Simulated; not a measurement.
Timings for CH6AlGaSi: LDA, CCSD(T) and more

CH6AlGaSi has 10 atoms, and is taken here as neutral and with spin multiplicity 1. A run at the CCSD(T)/def2-TZVPP level (247 basis functions) needed 1.7 min, on 4 threads of an Arm Neoverse V2. Every run below took under five minutes.

Neighbour distances include: Ga–Si 2.43 Å, Ga–Al 2.89 Å, Ga–C 1.99 Å, Al–Si 2.45 Å. Single points, computed with an electronic-structure code. Hardware for each run: 4 threads of an Arm Neoverse V2.

Method     Basis                       Energy (hartree)  Correlation energy (hartree)  HOMO–LUMO gap (eV)  Dipole (D)  Wall time  Notes
LDA        def2-TZVPP (247 functions)  −2492.84953       –                             2.36                –           1.4 s
revPBE-D4  def2-TZVPP (247 functions)  −2498.24973       –                             2.48                –           2.4 s
B97M-V     def2-TZVPP (247 functions)  −2497.99781       –                             2.70                –           9.5 s
r²SCAN-D4  def2-TZVPP (247 functions)  −2498.40283       –                             2.81                0.80        6.0 s      also forces
HSE06-D4   def2-TZVPP (247 functions)  −2497.94224       –                             3.34                –           3.8 s
LC-ωPBE    def2-TZVPP (247 functions)  −2498.03621       –                             8.51                –           3.0 s
PBE0-D4    def2-TZVPP (247 functions)  −2497.95871       –                             4.10                –           3.5 s
PBE-QIDH   def2-TZVPP (247 functions)  −2497.43064       –                             –                   –           6.0 s      20 frozen orbitals
MP2        def2-QZVPP (466 functions)  −2496.38555       −0.87629                      –                   –           21 s       20 frozen orbitals
RPA@PBE    def2-TZVPP (247 functions)  −2496.43433       −1.05245                      –                   –           4.6 s      20 frozen orbitals
CCSD(T)    def2-TZVPP (247 functions)  −2496.12488       −0.67290                      –                   –           1.7 min    20 frozen orbitals

At the same numerical settings on the same kind of machine, PBE-QIDH/def2-TZVPP took about 4.1 times as long as LDA/def2-TZVPP, RPA@PBE/def2-TZVPP about 3.1 times and CCSD(T)/def2-TZVPP about 71 times. No ratio to LDA/def2-TZVPP is drawn for r²SCAN-D4/def2-TZVPP or MP2/def2-QZVPP, since the runs differ in settings.

The CCSD(T)/def2-TZVPP run was launched with:
    dft run in.yaml --threads 4 --pin off --events-out ev --progress --plain --max-ram 10444MiB

Times are wall-clock times, each measured once on a host shared with other jobs, which makes it rough. The times of the program are those of a development build of December 2026. Unless noted, its times include a search for a lower state from other starts. Results belong to these settings; their convergence is not shown here.
